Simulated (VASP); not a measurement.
# TiCl3 at 2 levels of theory: results, times and hardware

The system is a periodic cell of composition TiCl3. A run at the r²SCAN level (4 atoms, 1×1×1 k mesh) took 22 min in VASP, with 1 MPI rank on an AMD EPYC (Zen 5).

Starting cell: 4 atoms, edges of 15.000, 15.500 and 16.000 Å, angles of 90°. Relaxation of the atoms, computed with VASP 6.6.1. Further output: populations. Settings: plane waves to 450 eV with PAW (Cl, Ti_sv); a 1×1×1 k mesh; spin-polarised; symmetry off. PBE took 2.1 h with 1 MPI rank on an Intel Xeon (Emerald Rapids). Result: gap 1.15 eV, net moment 1.00 μB.

Cell: 4 atoms, edges of 15.000, 15.500 and 16.000 Å, angles of 90°. Its atoms' positions may differ from those above. Single point with forces, stress and populations, run with VASP 6.6.1. Settings: plane waves to 440 eV with PAW (Cl, Ti_sv); a 1×1×1 k mesh; spin-polarised; symmetry off. r²SCAN took 22 min with 1 MPI rank on an AMD EPYC (Zen 5). Result: gap 1.94 eV, largest force 0.023 eV/Å, net moment 1.00 μB.

The time of r²SCAN includes a first step with PBE, which took 7.5 min.

Each step of the r²SCAN run was launched with `mpirun -np 1 vasp_gam > vasp.out`.

Times are wall-clock times, each measured once on a host shared with other jobs, which makes it rough. Gaps lie between the cell's highest filled and lowest empty level on the k mesh. Results belong to these settings; their convergence is not shown here.
